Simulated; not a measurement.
How long does CCSD(T) take for MoH3O3ClF2?

MoH3O3ClF2 has 10 atoms, and is taken here as neutral and with spin multiplicity 3, which need not be its ground state. A run at the CCSD(T)/def2-TZVPP level (295 basis functions) took 4.7 min, on one NVIDIA H100 GPU and 1 thread of an AMD EPYC 7R13 (Zen 3).

Neighbour distances: Mo–Cl 2.36 Å, Mo–F 1.86 to 1.87 Å, Mo–O 1.84 to 1.85 Å, O–H 0.97 Å. The geometry need not be a minimum. Single points, computed with an electronic-structure code. Settings: unrestricted; core potential. Hardware for each run: one NVIDIA H100 GPU and 1 thread of an AMD EPYC 7R13 (Zen 3).

Method   Basis                       Energy (hartree)  Correlation energy (hartree)  Wall time  Notes
PBE      def2-TZVP (250 functions)   −955.31220        –                             18 s
r²SCAN   def2-TZVP (250 functions)   −955.70892        –                             22 s
B3LYP    def2-TZVP (250 functions)   −955.89860        –                             19 s
PBE0     def2-TZVP (250 functions)   −955.25926        –                             17 s
ωB97M-V  def2-TZVP (250 functions)   −955.61130        –                             37 s
B2PLYP   def2-TZVP (250 functions)   −955.28707        –                             30 s       14 frozen orbitals
MP2      def2-TZVPP (295 functions)  −954.15191        −1.66216                      31 s       14 frozen orbitals
CCSD(T)  def2-TZVPP (295 functions)  −954.22347        −1.73372                      4.7 min    14 frozen orbitals

No ratio to PBE/def2-TZVP is drawn for the higher levels, because of different settings or searches for a lower state. MP2/def2-TZVPP gives 96 % of the correlation energy of CCSD(T)/def2-TZVPP.

The CCSD(T)/def2-TZVPP run was launched with:
    dft run in.yaml --threads 1 --pin off --events-out ev --progress --plain --max-ram 24576MiB --backend cuda --devices 0, --max-vram 18GiB

Times are wall-clock times, each measured once on a shared host, where other jobs can slow it. Other jobs may have used the GPU too. The program was a development build of December 2026, and later builds may differ in speed. Unless noted, its times include a search for a lower state from other starts. The results hold for the settings shown, and need not be converged.
